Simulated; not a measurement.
# C4H7AgN2 at 3 levels of theory: results, times and hardware

C4H7AgN2 has 14 atoms, and is taken here with a charge of −1 and with spin multiplicity 2. A run at the PBE0-D4/def2-TZVPD level (325 basis functions) needed 2.9 min, on 4 threads of an Intel Xeon at 2.7 GHz.

Neighbour distances include: Ag–N 2.17 Å, Ag–C 2.06 Å, N–N 1.35 Å, C–N 1.34 to 1.36 Å. Single points, computed with an electronic-structure code. Settings: def2-TZVPD (325 functions); unrestricted; no search from other starts; core potential. Hardware for each run: 4 threads of an Intel Xeon at 2.7 GHz.

| Method | Energy (hartree) | Wall time | Notes |
| --- | --- | --- | --- |
| PBE-D4 | −412.89989 | 47 s | started from an earlier run |
| B97M-V | −413.17419 | 1.8 min | started from an earlier run |
| PBE0-D4 | −412.88226 | 2.9 min |  |

No ratio to PBE-D4 is drawn for B97M-V or PBE0-D4, because of different settings or a start from an earlier run. The highest filled level lies above zero in at least one run, where the extra charge is then held only by the finite basis.

The PBE0-D4 run was launched with `dft run in.yaml --threads 4 --pin off --events-out ev --progress --plain --max-ram 4787MiB`.

Times are wall-clock times, each measured once on a host shared with other jobs, which makes it rough. The program was a development build of December 2026, and later builds may differ in speed. Results belong to these settings; their convergence is not shown here.
